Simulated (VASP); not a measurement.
# How long does r²SCAN take for Sr3AlO4F?

The system is a crystal of composition Sr3AlO4F. A run at the r²SCAN level (18 atoms, 4×4×4 k mesh) took 22 min in VASP, with 1 MPI rank on an Intel Xeon 6975P-C (Granite Rapids).

Cell: 18 atoms, space group I4/mcm, edges of 7.421 Å, angles of 125.2°, 125.2° and 81.3°, 14.62 Å³ per atom. Single points with forces, stress and field gradients, run with VASP 6.6.1. Settings: plane waves to 520 eV with PAW (Al, F, O, Sr_sv); a 4×4×4 k mesh; no spin polarisation.

| Method | Gap (eV) | Pressure (GPa) | Largest force (eV/Å) | Wall time | Hardware |
| --- | --- | --- | --- | --- | --- |
| LDA | 3.84 | −7.8 | 0.145 | 5.5 min | 1 MPI rank, AMD EPYC 7R13 (Zen 3) |
| PBE | 4.03 | 0.0 | 0.008 | 22 min | 1 MPI rank, Intel Xeon Platinum 8488C (Sapphire Rapids) |
| r²SCAN | 4.78 | −3.2 | 0.266 | 22 min | 1 MPI rank, Intel Xeon 6975P-C (Granite Rapids) |

No ratio to PBE is drawn for r²SCAN, since the runs differ in hardware and settings. The gap is 0.75 eV wider with r²SCAN than with PBE. The time of r²SCAN includes a first step with PBE, which took 6.2 min.

Each step of the r²SCAN run was launched with `mpirun -np 1 vasp_std > vasp.out`.

Each time is the wall time of a single run on a shared host, where other jobs can slow it. Gaps are read on the k mesh, which can miss the band edges. The results hold for the settings shown, and need not be converged.
